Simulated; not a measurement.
# C2H7NOSn at 2 levels of theory: results, times and hardware

C2H7NOSn (SMILES C[NH][Sn][O]C) has 12 atoms, and is taken here as neutral and with spin multiplicity 1. A run at the r²SCAN-D4/def2-SVP level (117 basis functions) took 1.9 s, on 2 threads of an Intel Xeon Platinum 8375C (Ice Lake). Every run below took under ten seconds.

Neighbour distances include: Sn–O 2.02 Å, Sn–N 2.07 Å, C–O 1.40 Å, C–N 1.46 Å. Single points, computed with an electronic-structure code. Each run used 2 threads of an Intel Xeon Platinum 8375C (Ice Lake).

| Method | Basis | Energy (hartree) | HOMO–LUMO gap (eV) | Wall time | Notes |
| --- | --- | --- | --- | --- | --- |
| r²SCAN-D4 | def2-SVP (117 functions) | −424.50568 | 3.35 | 1.9 s | no search from other starts; core potential |
| HF | STO-3G (54 functions) | −6169.74668 | – | 0.63 s |  |

No cost ratio is given, since the runs differ in settings.

The r²SCAN-D4/def2-SVP run was launched with `dft run input.yaml --threads 2 --pin off --max-ram 5220MiB --events-out events.jsonl --progress --plain --runs-dir runs`.

Times are wall-clock times, each measured once on a host shared with other jobs, which makes it rough. The times of the program are those of a development build of December 2026. Unless noted, its times include a search for a lower state from other starts. The results hold for the settings shown, and need not be converged.
